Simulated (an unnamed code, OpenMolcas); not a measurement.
# How long does CCSD(T) take for C3H4O?

C3H4O has 8 atoms, and is taken here with a charge of −1 and with spin multiplicity 2. A run at the CCSD(T)/pcseg-1 level (76 basis functions) needed 27 s in OpenMolcas, on 1 thread of an Arm Neoverse V2.

Neighbour distances: C–O 1.16 Å, C–C 1.31 to 1.50 Å, C–H 1.08 to 1.09 Å. Single point, run with OpenMolcas 26.06. Settings: pcseg-1 (76 functions); restricted open-shell. CCSD(T) (6 frozen orbitals) took 27 s on 1 thread of an Arm Neoverse V2. Result: energy −191.12706 hartree.

The geometry is the same as above. Single point, run with the unnamed code. Settings: cc-pVDZ (76 functions); unrestricted; density fitting; ωB97M-V. Result: energy −191.77076 hartree.

The CCSD(T)/pcseg-1 run was launched with `pymolcas job.input > job.log`.

Times are wall-clock times, each measured once on a host shared with other jobs, which makes it rough. The unnamed code was a development build of December 2026. The results hold for the settings shown, and need not be converged.
